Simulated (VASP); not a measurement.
# CuI (F-43m) in VASP: a series of runs

CuI is run at these levels: LDA, PBE; tasks: vibrations by perturbation theory, elastic constants, equation of state.

Program: VASP 6.6.1. These are calculated values, not measurements. Logs are shortened: lines on timing, memory, paths and dates and some standing lists are left out, and cuts for length are marked.

### 1 The cell of the first run

The structure is cubic, space group F-43m (No. 216). The conventional cell has a = 6.063 Å, b = 6.063 Å, c = 6.063 Å, α = 90.00°, β = 90.00°, γ = 90.00°. I (site symmetry -43m) has 4 Cu at 2.63 Å within 3.5 Å. Cu (site symmetry -43m) has 4 I at 2.63 Å within 3.5 Å.

### 2 Vibrations by perturbation theory, LDA

INCAR reads:

```
PREC = Accurate
ENCUT = 520
EDIFF = 1E-8
ISMEAR = -1
SIGMA = 0.05
LREAL = F
LASPH = T
NELM = 80
ALGO = Normal
ISIF = 2
LWAVE = F
LCHARG = T
IBRION = 8
NSW = 1
```

KPOINTS reads:

```
Automatic mesh
0
Gamma
  6 6 6
```

POSCAR reads:

```
CuI
1.0
    0.0000000000      3.0315000000      3.0315000000
    3.0315000000      0.0000000000      3.0315000000
    3.0315000000      3.0315000000      0.0000000000
I Cu
1 1
Direct
    0.0000000000      0.0000000000      0.0000000000
    0.7500000000      0.7500000000      0.7500000000
```

Potentials or basis: VASP PAW LDA potentials, release 64 (I, Cu).

On the command line:

```
$ cat potpaw_LDA.64/I/POTCAR potpaw_LDA.64/Cu/POTCAR > POTCAR
$ mpirun -np 1 vasp_std > vasp.out
```

OUTCAR:

```text
PREC = Accurate
   ENCUT = 520
   EDIFF = 1E-8
   ISMEAR = -1
   LREAL = F
   LASPH = T
   NELM = 80
   ISIF = 2
   IBRION = 8
   NSW = 1

 ion  position               nearest neighbor table
   1  0.000  0.000  0.000-   2 2.63   2 2.63   2 2.63   2 2.63
   2  0.750  0.750  0.750-   1 2.63   1 2.63   1 2.63   1 2.63

  LATTYP: Found a face centered cubic cell.
 ALAT       =     6.0630000000

  Lattice vectors:

 A1 = (   0.0000000000,   3.0315000000,   3.0315000000)
 A2 = (   3.0315000000,   0.0000000000,   3.0315000000)
 A3 = (   3.0315000000,   3.0315000000,   0.0000000000)

Analysis of symmetry for initial positions (statically):
=====================================================================
 Subroutine PRICEL returns:
 Original cell was already a primitive cell.

 Routine SETGRP: Setting up the symmetry group for a
 face centered cubic supercell.

 Subroutine GETGRP returns: Found 24 space group operations
 (whereof 24 operations were pure point group operations)
 out of a pool of 48 trial point group operations.

The static configuration has the point symmetry T_d .

Analysis of symmetry for dynamics (positions and initial velocities):
=====================================================================
 Subroutine PRICEL returns:
 Original cell was already a primitive cell.

 Routine SETGRP: Setting up the symmetry group for a
 face centered cubic supercell.

 Subroutine GETGRP returns: Found 24 space group operations
 (whereof 24 operations were pure point group operations)
 out of a pool of 48 trial point group operations.

The dynamic configuration has the point symmetry T_d .

 Subroutine INISYM returns: Found 24 space group operations
 (whereof 24 operations are pure point group operations),
 and found     1 'primitive' translations

----------------------------------------------------------------------------------------

                                     Primitive cell

  volume of cell :      55.7189

  direct lattice vectors                    reciprocal lattice vectors
     0.000000000  3.031500000  3.031500000    -0.164934851  0.164934851  0.164934851
     3.031500000  0.000000000  3.031500000     0.164934851 -0.164934851  0.164934851
     3.031500000  3.031500000  0.000000000     0.164934851  0.164934851 -0.164934851

  length of vectors
     4.287188414  4.287188414  4.287188414     0.285675541  0.285675541  0.285675541

  position of ions in fractional coordinates (direct lattice)
     0.000000000  0.000000000  0.000000000
     0.750000000  0.750000000  0.750000000

  ion indices of the primitive-cell ions
   primitive index   ion index
                 1           1
                 2           2

----------------------------------------------------------------------------------------

 KPOINTS: Automatic mesh

Automatic generation of k-mesh.
 Grid dimensions read from file:
 generate k-points for:    6    6    6

 Generating k-lattice:

  Cartesian coordinates                     Fractional coordinates (reciprocal lattice)
    -0.027489142  0.027489142  0.027489142     0.166666667  0.000000000  0.000000000
     0.027489142 -0.027489142  0.027489142     0.000000000  0.166666667  0.000000000
     0.027489142  0.027489142 -0.027489142     0.000000000  0.000000000  0.166666667

  Length of vectors
     0.047612590  0.047612590  0.047612590

  Shift w.r.t. Gamma in fractional coordinates (k-lattice)
     0.000000000  0.000000000  0.000000000

 Subroutine IBZKPT returns following result:
 ===========================================

 Found     16 irreducible k-points:

 Following reciprocal coordinates:
[... 69 lines left out ...]
 maximum number of plane-waves:      1524
   NGX = 15   NGY = 15   NGZ = 15

--------------------------------------- Ionic step        1  -------------------------------------------

 number of electron      18.0000014 magnetization

 Free energy of the ion-electron system (eV)
  ---------------------------------------------------
  ext. energy  EPLUGINS =         0.00000000
  ---------------------------------------------------
  free energy    TOTEN  =        -6.91584428 eV

  energy without entropy =       -6.91584338  energy(sigma->0) =       -6.91584383

 E-fermi :   4.6950     XC(G=0):  -9.3086

 val. band max:        4.1670748021   @ k =   0.0000   0.0000   0.0000
 cond. band min:       5.1628105401   @ k =   0.0000   0.0000   0.0000
 fundamental gap:      0.9957357380
 Fermi energy:         4.6950240822

 k-point     1 :       0.0000    0.0000    0.0000
  band No.  band energies     occupation
      1      -9.8151      2.00000
      2       0.5407      2.00000
      3       0.5407      2.00000
      4       0.5407      2.00000
      5       2.2483      2.00000
      6       2.2483      2.00000
      7       4.1671      1.99995
      8       4.1671      1.99995
      9       4.1671      1.99995
     10       5.1628      0.00017
     11       9.0332      0.00000
     12       9.0332      0.00000
     13       9.0332      0.00000
[... 228 lines left out ...]
      2      -1.0865      2.00000
      3      -0.0714      2.00000
      4       0.3960      2.00000
      5       2.2029      2.00000
      6       2.2092      2.00000
      7       2.3291      2.00000
      8       2.5232      2.00000
      9       2.8157      2.00000
     10       7.9507      0.00000
     11       8.0450      0.00000
     12      11.2035      0.00000
     13      11.2374      0.00000

------------------------ aborting loop because EDIFF is reached ----------------------------------------

  FORCE on cell =-STRESS in cart. coord.  units (eV):
  Direction    XX          YY          ZZ          XY          YZ          ZX
  --------------------------------------------------------------------------------------
  -------------------------------------------------------------------------------------
  Total       -1.5023405     -1.5023405     -1.5023405      0.0000000      0.0000000      0.0000000
  in kB      -43.1992523    -43.1992523    -43.1992523      0.0000000      0.0000000      0.0000000
  external PRESSURE =     -43.1992523 kB  Pullay stress =       0.0000000 kB

 VOLUME and BASIS-vectors are now :
 -----------------------------------------------------------------------------
  energy-cutoff  :      520.00
  volume of cell :       55.72
      direct lattice vectors                 reciprocal lattice vectors
     0.000000000  3.031500000  3.031500000    -0.164934851  0.164934851  0.164934851
     3.031500000  0.000000000  3.031500000     0.164934851 -0.164934851  0.164934851
     3.031500000  3.031500000  0.000000000     0.164934851  0.164934851 -0.164934851

 POSITION                                       TOTAL-FORCE (eV/Angst)
 -----------------------------------------------------------------------------------
      0.00000      0.00000      0.00000        -0.000000     -0.000000     -0.000000
      4.54725      4.54725      4.54725         0.000000      0.000000      0.000000
 -----------------------------------------------------------------------------------
    total drift:                                0.000001      0.000001      0.000001

  FREE ENERGIE OF THE ION-ELECTRON SYSTEM (eV)
  ---------------------------------------------------
  free  energy   TOTEN  =        -6.9158442776 eV

  energy  without entropy=       -6.9158433840  energy(sigma->0) =       -6.91584383

[... ionic steps 2 to 3 ...]

--------------------------------------- Ionic step        4  -------------------------------------------

------------------------ aborting loop because EDIFF is reached ----------------------------------------

[... ionic steps 5 to 6 ...]

--------------------------------------- Ionic step        7  -------------------------------------------

 Free energy of the ion-electron system (eV)
  ---------------------------------------------------
  ---------------------------------------------------
  free energy    TOTEN  =        -0.24788595 eV

  energy without entropy =       -0.24788595

------------------------ aborting loop because EDIFF is reached ----------------------------------------

 INTERNAL STRAIN TENSOR  FOR ION    2  DIRECTION 1   (eV/Angst):
 -----------------------------------------------------------------------------
     0.01046  0.00000  0.00000
     0.00000 -0.00882  2.07854
     0.00000  2.07854 -0.00882

 INTERNAL STRAIN TENSOR FOR ION    2 for displacements in x,y,z  (eV/Angst):
          X           Y           Z          XY          YZ          ZX
  --------------------------------------------------------------------------------
  x     0.00000     0.00000     0.00000     0.00000     2.07854     0.00000
  y     0.00000     0.00000     0.00000     0.00000     0.00000     2.07854
  z     0.00000     0.00000     0.00000     2.07854     0.00000     0.00000

 SECOND DERIVATIVES (NOT SYMMETRIZED)
 ------------------------------------
               1X          1Y          1Z          2X          2Y          2Z
  1X    -2.083037    0.000000    0.000000    2.083037    0.000000    0.000000
  1Y     0.000000   -2.083037    0.000000    0.000000    2.083037    0.000000
  1Z     0.000000    0.000000   -2.083037    0.000000    0.000000    2.083037
  2X     2.111746    0.000000    0.000000   -2.111746    0.000000    0.000000
  2Y     0.000000    2.111746    0.000000    0.000000   -2.111746    0.000000
  2Z     0.000000    0.000000    2.111746    0.000000    0.000000   -2.111746

 Eigenvectors and eigenvalues of the dynamical matrix
 ----------------------------------------------------

   1 f  =    3.483336 THz    21.886443 2PiTHz  116.191568 cm-1    14.405912 meV
             X         Y         Z           dx          dy          dz
      0.000000  0.000000  0.000000     0.000000    0.575004    0.000000
      4.547250  4.547250  4.547250     0.000000   -0.818151    0.000000
[... 21 lines left out ...]
   6 f/i=    0.011216 THz     0.070470 2PiTHz    0.374115 cm-1     0.046384 meV
             X         Y         Z           dx          dy          dz
      0.000000  0.000000  0.000000     0.000000    0.000000    0.818151
      4.547250  4.547250  4.547250     0.000000    0.000000    0.575004

--------------------------------------------------------------------------------------------------------

 ELASTIC MODULI CONTR FROM IONIC RELAXATION (kBar)
 Direction    XX          YY          ZZ          XY          YZ          ZX
 --------------------------------------------------------------------------------
 XX          -0.0000     -0.0000     -0.0000     -0.0000     -0.0000     -0.0000
 YY          -0.0000     -0.0000     -0.0000     -0.0000     -0.0000     -0.0000
 ZZ          -0.0000     -0.0000     -0.0000     -0.0000     -0.0000     -0.0000
 XY          -0.0000     -0.0000     -0.0000    -50.5072      0.0000      0.0000
 YZ          -0.0000     -0.0000     -0.0000      0.0000    -50.5072      0.0000
 ZX          -0.0000     -0.0000     -0.0000      0.0000      0.0000    -50.5072
 --------------------------------------------------------------------------------
```

It took 37 s on 1 thread of Intel Xeon 6975P-C (Granite Rapids), shared host; peak memory 0.24 GiB.

Results:

- Highest phonon frequency at Γ, LO-TO splitting left out: 116 cm⁻¹

Phonon frequencies in cm⁻¹ (negative: imaginary):
| q point | frequencies |
| --- | --- |
| (0.000, 0.000, 0.000) | 0 0 0 116 116 116 |

Caveat: the cell stands under pressure or tension, which shifts response properties; spin-orbit coupling is left out, which moves the levels of the heavy elements.

### 3 Elastic constants, PBE

INCAR reads:

```
SYSTEM = CuI
ALGO = Normal
EDIFF = 1E-8
ENCUT = 600
GGA = PE
IBRION = 6
ISIF = 3
ISMEAR = -1
LASPH = .TRUE.
LCHARG = .FALSE.
LREAL = .FALSE.
LWAVE = .FALSE.
NELM = 100
NFREE = 2
NSW = 1
POTIM = 0.015
PREC = Accurate
SIGMA = 0.05
```

KPOINTS reads:

```
k-points
0
G
  6 6 6
  0 0 0
```

POSCAR is that of step 2.

Potentials or basis: VASP PAW PBE potentials, release 64 (I, Cu).

On the command line:

```
$ cat potpaw_PBE.64/I/POTCAR potpaw_PBE.64/Cu/POTCAR > POTCAR
$ mpirun -np 1 vasp_std > vasp.out
```

OUTCAR:

```text
SYSTEM = CuI
   EDIFF = 1E-8
   ENCUT = 600
   GGA = PE
   IBRION = 6
   ISIF = 3
   ISMEAR = -1
   LASPH = .TRUE.
   LREAL = .FALSE.
   NELM = 100
   NFREE = 2
   NSW = 1
   POTIM = 0.015
   PREC = Accurate

 ion  position               nearest neighbor table
   1  0.000  0.000  0.000-   2 2.63   2 2.63   2 2.63   2 2.63
   2  0.750  0.750  0.750-   1 2.63   1 2.63   1 2.63   1 2.63

  LATTYP: Found a face centered cubic cell.
 ALAT       =     6.0630000000

  Lattice vectors:

 A1 = (   0.0000000000,   3.0315000000,   3.0315000000)
 A2 = (   3.0315000000,   0.0000000000,   3.0315000000)
 A3 = (   3.0315000000,   3.0315000000,   0.0000000000)

Analysis of symmetry for initial positions (statically):
=====================================================================
 Subroutine PRICEL returns:
 Original cell was already a primitive cell.

 Routine SETGRP: Setting up the symmetry group for a
 face centered cubic supercell.

 Subroutine GETGRP returns: Found 24 space group operations
 (whereof 24 operations were pure point group operations)
 out of a pool of 48 trial point group operations.

The static configuration has the point symmetry T_d .

Analysis of symmetry for dynamics (positions and initial velocities):
[... 741 lines left out ...]
  -------------------------------------------------------------------------------------
  Total        0.1357802      0.1368607      0.1368607      0.0000000     -0.0494397      0.0000000
  in kB        3.9043114      3.9353785      3.9353785      0.0000000     -1.4216207      0.0000000
  external PRESSURE =       3.9250228 kB  Pullay stress =       0.0000000 kB
[... 17 lines left out ...]
  FREE ENERGIE OF THE ION-ELECTRON SYSTEM (eV)
  ---------------------------------------------------
  free  energy   TOTEN  =        -5.5594665340 eV

  energy  without entropy=       -5.5594663015  energy(sigma->0) =       -5.55946642

 INTERNAL STRAIN TENSORS FROM STRAINED CELLS
 ============================================

 INTERNAL STRAIN TENSOR FOR ION    1 for displacements in x,y,z  (eV/Angst):
          X           Y           Z          XY          YZ          ZX
  --------------------------------------------------------------------------------
  x     0.00000     0.00000    -0.00000    -0.00000    -3.26503     0.00000
  y     0.00000     0.00000    -0.00000    -0.00000     0.00000    -3.26503
  z     0.00000     0.00000     0.00000    -3.26474     0.00000     0.00000

 INTERNAL STRAIN TENSORS FROM DISPLACED ATOMS
 ============================================

 INTERNAL STRAIN TENSOR FOR ION    1 for displacements in x,y,z  (eV/Angst):
          X           Y           Z          XY          YZ          ZX
  --------------------------------------------------------------------------------
  x     0.00000    -0.00000    -0.00000     0.00000    -3.28384     0.00000
  y    -0.00000    -0.00000    -0.00000     0.00000     0.00000    -3.28384
  z    -0.00000    -0.00000     0.00000    -3.28384     0.00000     0.00000

 INTERNAL STRAIN TENSOR FOR ION    2 for displacements in x,y,z  (eV/Angst):
          X           Y           Z          XY          YZ          ZX
  --------------------------------------------------------------------------------
  x     0.00000     0.00000     0.00000     0.00000     3.29290     0.00000
  y     0.00000     0.00000     0.00000     0.00000     0.00000     3.29290
  z     0.00000     0.00000     0.00000     3.29290     0.00000     0.00000

 Eigenvectors and eigenvalues of the dynamical matrix
 ----------------------------------------------------

   1 f  =    3.776870 THz    23.730772 2PiTHz  125.982814 cm-1    15.619871 meV
             X         Y         Z           dx          dy          dz
      0.000000  0.000000  0.000000     0.000000    0.576012    0.000000
      4.547250  4.547250  4.547250     0.000000   -0.817441    0.000000
[... 21 lines left out ...]
   6 f/i=    0.007503 THz     0.047143 2PiTHz    0.250276 cm-1     0.031030 meV
             X         Y         Z           dx          dy          dz
      0.000000  0.000000  0.000000     0.000000    0.000000    0.817441
      4.547250  4.547250  4.547250     0.000000    0.000000    0.576012

--------------------------------------------------------------------------------------------------------

 ELASTIC MODULI CONTR FROM IONIC RELAXATION (kBar)
 Direction    XX          YY          ZZ          XY          YZ          ZX
 --------------------------------------------------------------------------------
 XX          -0.0000     -0.0000      0.0000     -0.0000      0.0000     -0.0000
 YY          -0.0000     -0.0000     -0.0000     -0.0000     -0.0000     -0.0000
 ZZ           0.0000     -0.0000     -0.0000      0.0000     -0.0000     -0.0000
 XY          -0.0000     -0.0000      0.0000   -125.9891     -0.0000      0.0000
 YZ           0.0000     -0.0000     -0.0000     -0.0000   -125.9891      0.0000
 ZX          -0.0000     -0.0000     -0.0000      0.0000      0.0000   -125.9891
 --------------------------------------------------------------------------------

 TOTAL ELASTIC MODULI (kBar)
 Direction    XX          YY          ZZ          XY          YZ          ZX
 --------------------------------------------------------------------------------
 XX         516.0037    343.0232    343.0232     -0.0000      0.0000     -0.0000
 YY         343.0232    516.0037    343.0232     -0.0000     -0.0000     -0.0000
 ZZ         343.0232    343.0232    516.0037      0.0000     -0.0000     -0.0000
 XY          -0.0000     -0.0000      0.0000    216.0362     -0.0000      0.0000
 YZ           0.0000     -0.0000     -0.0000     -0.0000    216.0362      0.0000
 ZX          -0.0000     -0.0000     -0.0000      0.0000      0.0000    216.0362
 --------------------------------------------------------------------------------
```

It took 4.5 min on 1 thread of Intel Xeon 6975P-C (Granite Rapids), shared host; peak memory 0.28 GiB.

What came out:

```
Elastic constants C11, C12, C44                         : 52, 35, 22 GPa
Voigt bulk modulus                                      : 40 GPa
Highest phonon frequency at Γ, LO-TO splitting left out : 126 cm⁻¹
```

Phonon frequencies in cm⁻¹ (negative: imaginary):
```csv
q point,frequencies
"(0.000, 0.000, 0.000)",0 0 0 126 126 126
```

Elastic tensor in Voigt notation (GPa, in the Cartesian axes of the cell as first typed):
```
52 35 35  0  0  0
35 52 35  0  0  0
35 35 52  0  0  0
 0  0  0 22  0  0
 0  0  0  0 22  0
 0  0  0  0  0 22
```

Clamped-ion elastic tensor (GPa):
```
52 35 35  0  0  0
35 52 35  0  0  0
35 35 52  0  0  0
 0  0  0 34  0  0
 0  0  0  0 34  0
 0  0  0  0  0 34
```

On the elastic constants: the cell is under a pressure of 0.38 GPa, the mean of the first three numbers on the first "in kB" line of OUTCAR. That line isn't among those quoted here. By convention, VASP's IBRION = 6 tables give the curvature of the energy in logarithmic strain, while the moduli and stability follow from the slopes of stress against strain. In a stressed cell the two differ by the pressure in the nine constants of the upper-left block (C11, C12, …, C33). So 0.38 GPa was added to those nine, and the others, such as C44, are unchanged. The table in the OUTCAR excerpt is as VASP printed it.

Caveat: spin-orbit coupling is left out, which moves the levels of the heavy elements.

(Continued in part 2 of 2.)
